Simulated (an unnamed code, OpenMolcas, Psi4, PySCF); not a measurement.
# How long does CCSD(T) take for C2H3I?

C2H3I (SMILES C=CI) has 6 atoms, and is taken here as neutral and with spin multiplicity 1. A run at the CCSD(T)/def2-TZVPP level (154 basis functions) finished in 23 s in the unnamed code, on 4 threads of an Arm Neoverse V1.

Neighbour distances: C–I 2.08 Å, C–C 1.32 Å, C–H 1.08 to 1.09 Å. Single points, computed with the unnamed code. Settings: core potential.

| Method | Basis | Energy (hartree) | Correlation energy (hartree) | HOMO–LUMO gap (eV) | Wall time | Hardware | Notes |
| --- | --- | --- | --- | --- | --- | --- | --- |
| LDA | def2-TZVPP (154 functions) | −374.56774 | – | 4.47 | 1.1 s | 4 threads, Arm Neoverse V1 |  |
| BLYP-D4 | def2-TZVPP (154 functions) | −375.64308 | – | 4.39 | 0.95 s | 4 threads, Arm Neoverse V1 |  |
| B97M-V | def2-TZVPP (154 functions) | −375.70992 | – | 4.97 | 4.1 s | 4 threads, Arm Neoverse V1 |  |
| r²SCAN-D4 | def2-TZVPP (154 functions) | −375.79008 | – | – | 3.2 s | 2 threads, Arm Neoverse V1 |  |
| HF | def2-SVP (69 functions) | −374.04136 | – | 12.61 | 1.7 s | 1 thread, Arm Neoverse V1 |  |
| HSE06-D4 | def2-TZVPP (154 functions) | −375.63468 | – | 5.70 | 1.4 s | 4 threads, Arm Neoverse V1 |  |
| LC-ωPBE | def2-TZVPP (154 functions) | −375.70077 | – | 11.31 | 1.2 s | 4 threads, Arm Neoverse V1 |  |
| PBE0-D4 | def2-TZVPP (154 functions) | −375.64115 | – | 6.48 | 1.2 s | 4 threads, Arm Neoverse V1 |  |
| B2PLYP | def2-TZVPP (154 functions) | −375.48419 | – | – | 2.7 s | 4 threads, Arm Neoverse V1 | 6 frozen orbitals |
| MP2 | def2-QZVPP (286 functions) | −375.16147 | −1.01568 | – | 5.5 s | 4 threads, Arm Neoverse V1 | 6 frozen orbitals |
| RPA@PBE | def2-TZVPP (154 functions) | −375.26932 | −1.15811 | – | 2.9 s | 4 threads, Arm Neoverse V1 | 6 frozen orbitals |
| CCSD(T) | def2-TZVPP (154 functions) | −374.98057 | −0.83966 | – | 23 s | 4 threads, Arm Neoverse V1 | 6 frozen orbitals |
| BCCD(T) | def2-TZVPP (154 functions) | −375.10611 | −0.96520 | – | 65 s | 4 threads, Arm Neoverse V1 | no frozen orbitals |

With matching settings and hardware, B2PLYP/def2-TZVPP took about 2.4 times as long as LDA/def2-TZVPP, RPA@PBE/def2-TZVPP about 2.6 times and CCSD(T)/def2-TZVPP about 20 times. No ratio to LDA/def2-TZVPP is drawn for r²SCAN-D4/def2-TZVPP or MP2/def2-QZVPP, since the runs differ in hardware or settings.

The geometry is the same as above. Single points, computed with Psi4 1.11. Settings: def2-SVP (69 functions); core potential.

| Method | Energy (hartree) | Correlation energy (hartree) | HOMO–LUMO gap (eV) | Dipole (D) | Hardware | Notes |
| --- | --- | --- | --- | --- | --- | --- |
| PBE | −375.50381 | – | 4.56 | 1.08 | 1 thread, Intel Xeon 6975P-C (Granite Rapids) |  |
| r²SCAN | −375.68747 | – | 5.01 | 1.22 | 1 thread, Intel Xeon at 2.7 GHz |  |
| HF | −374.04136 | – | 12.61 | 1.47 | 1 thread, Intel Xeon at 2.7 GHz |  |
| B3LYP | −375.72080 | – | 6.12 | 1.13 | 1 thread, Intel Xeon at 2.7 GHz | also forces |
| DSD-PBEP86 | −374.95502 | – | – | – | 1 thread, Intel Xeon at 2.7 GHz | 6 frozen orbitals; density fitting for correlation |
| MP2 | −374.42947 | −0.38811 | – | – | 1 thread, Intel Xeon at 2.7 GHz | 6 frozen orbitals |
| MP3 | −374.45342 | −0.41206 | – | – | 1 thread, Intel Xeon at 2.7 GHz | 6 frozen orbitals |
| CCSD | −374.45895 | −0.41759 | – | – | 1 thread, Intel Xeon at 2.7 GHz | 6 frozen orbitals |

MP2 gives 93 % of the correlation energy of CCSD.

The geometry is the same as above. Single points, run with PySCF 2.14.0. Settings: core potential.

| Method | Basis | Energy (hartree) | Correlation energy (hartree) | HOMO–LUMO gap (eV) | Dipole (D) | Hardware | Notes |
| --- | --- | --- | --- | --- | --- | --- | --- |
| PBE | def2-SVP (69 functions) | −375.50381 | – | 4.56 | 1.08 | 1 thread, Arm Neoverse V2 |  |
| r²SCAN | def2-SVP (69 functions) | −375.68770 | – | 5.01 | 1.22 | 1 thread, Arm Neoverse V2 |  |
| HF | def2-SVP (69 functions) | −374.04136 | – | 12.61 | 1.47 | 1 thread, Intel Xeon at 2.5 GHz (Skylake/Cascade Lake) | also forces |
| B3LYP | def2-SVP (69 functions) | −375.72080 | – | 6.12 | 1.13 | 1 thread, Arm Neoverse V2 |  |
| B2PLYP | def2-SVP (69 functions) | −375.25012 | – | – | – | 1 thread, Arm Neoverse V2 | 6 frozen orbitals |
| MP2 | BFD-VDZ (54 functions) | −24.29729 | −0.36556 | – | – | 1 thread, Intel Xeon at 2.5 GHz (Skylake/Cascade Lake) | density fitting |
| CCSD(T) | def2-SVP (69 functions) | −374.47315 | −0.43179 | – | – | 1 thread, Arm Neoverse V2 | 6 frozen orbitals |

The geometry is the same as above. Single points, run with OpenMolcas 26.06. Settings: def2-SVP (69 functions); core potential. Hardware for each run: 1 thread of an Arm Neoverse V2.

| Method | Energy (hartree) | Correlation energy (hartree) | HOMO–LUMO gap (eV) | Dipole (D) | Notes |
| --- | --- | --- | --- | --- | --- |
| PBE | −375.50381 | – | 4.56 | 1.08 | also forces |
| r²SCAN | −375.68769 | – | 5.01 | 1.22 | also forces |
| HF | −374.04136 | – | 12.61 | 1.47 | also forces |
| PBE0 | −375.53969 | – | 6.60 | 1.21 | also forces |
| B2PLYP | −375.25012 | – | – | – | 6 frozen orbitals |
| MP2 | −374.42947 | −0.38811 | – | – | 6 frozen orbitals |
| CCSD(T) | −374.47315 | −0.43179 | – | – | 6 frozen orbitals |

MP2 gives 90 % of the correlation energy of CCSD(T).

The CCSD(T)/def2-TZVPP run was launched with `dft run in.yaml --threads 4 --pin off --events-out ev --progress --plain --max-ram 10444MiB`.

Times are wall-clock times, each measured once on a host shared with other jobs, which makes it rough. The unnamed code was a development build of December 2026, and later builds may differ in speed. Unless noted, its times include a search for a lower state from other starts. The results hold for the settings shown, and need not be converged.
